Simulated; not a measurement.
Timings for CH8BNOSi: LDA, CCSD(T) and more

CH8BNOSi (SMILES B[Si](C)(N)O) has 13 atoms, and is taken here as neutral and with spin multiplicity 1. A run at the CCSD(T)/def2-TZVPP level (278 basis functions) needed 3.3 min, on 4 threads of a virtual AMD Turin. Every run below took under five minutes.

Neighbour distances include: Si–O 1.66 Å, Si–N 1.72 Å, Si–C 1.87 Å, B–Si 2.00 Å. Single points, computed with an electronic-structure code. Each run used 4 threads of a virtual AMD Turin.

Method     Basis                       Energy (hartree)  Correlation energy (hartree)  HOMO–LUMO gap (eV)  Dipole (D)  Wall time  Notes
LDA        def2-TZVPP (278 functions)  −484.53798        –                             2.93                –           2.7 s
revPBE-D4  def2-TZVPP (278 functions)  −487.28700        –                             3.13                –           3.3 s
B97M-V     def2-TZVPP (278 functions)  −487.29531        –                             3.60                –           7.5 s
r²SCAN-D4  def2-TZVPP (278 functions)  −487.25234        –                             3.67                2.27        4.7 s      also forces
HSE06-D4   def2-TZVPP (278 functions)  −487.02168        –                             4.60                –           4.8 s
LC-ωPBE    def2-TZVPP (278 functions)  −487.17820        –                             10.52               –           4.1 s
PBE0-D4    def2-TZVPP (278 functions)  −487.03993        –                             5.38                –           4.0 s
PBE-QIDH   def2-TZVPP (278 functions)  −486.92397        –                             –                   –           8.0 s      9 frozen orbitals
MP2        def2-QZVPP (538 functions)  −486.55120        −0.91608                      –                   –           38 s       9 frozen orbitals
RPA@PBE    def2-TZVPP (278 functions)  −486.98656        −1.42774                      –                   –           9.5 s      9 frozen orbitals
CCSD(T)    def2-TZVPP (278 functions)  −486.55061        −0.93456                      –                   –           3.3 min    9 frozen orbitals

On like hardware and at like settings, PBE-QIDH/def2-TZVPP took about 3.0 times as long as LDA/def2-TZVPP, RPA@PBE/def2-TZVPP about 3.5 times and CCSD(T)/def2-TZVPP about 74 times. No ratio to LDA/def2-TZVPP is drawn for r²SCAN-D4/def2-TZVPP or MP2/def2-QZVPP, since the runs differ in settings.

Times are wall-clock times, each measured once on a host shared with other jobs, which makes it rough. The program was a development build of December 2026, and later builds may differ in speed. Unless noted, its times include a search for a lower state from other starts. Results belong to these settings; their convergence is not shown here.
